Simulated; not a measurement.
# The cost of calculations on Li6H7

Li6H7 has 13 atoms, and is taken here as neutral and with spin multiplicity 4, which need not be its ground state. A geometry optimisation at the PBE0-D4/def2-TZVP level (126 basis functions) took 49 s, on 2 threads of an Arm Neoverse V2. Every run below took under a minute.

Neighbour distances at the start: Li–Li 2.45 to 2.83 Å, Li–H 1.79 to 1.98 Å, H–H 0.75 Å. No bond of normal length joins Li6H5 and H2, which come within 2.04 Å. Geometry optimisation, run with an electronic-structure code. Settings: def2-TZVP (126 functions); unrestricted; no search from other starts. PBE0-D4 took 49 s on 2 threads of an Arm Neoverse V2. Result: energy −49.12884 hartree, dipole 2.59 D.

The geometry is the same as at the start above. Single point, computed with an electronic-structure code. Settings: 6-31G* (98 functions); restricted open-shell; no search from other starts. SVWN5 took 2.7 s on 2 threads of an Arm Neoverse V2. Result: energy −48.25571 hartree.

The PBE0-D4/def2-TZVP run was launched with `dft run in.yaml --threads 2 --pin off --events-out ev --progress --plain --max-ram 4352MiB`.

Each time is the wall time of a single run on a shared host, where other jobs can slow it. The program was a development build of December 2026, and later builds may differ in speed. Results belong to these settings; their convergence is not shown here.
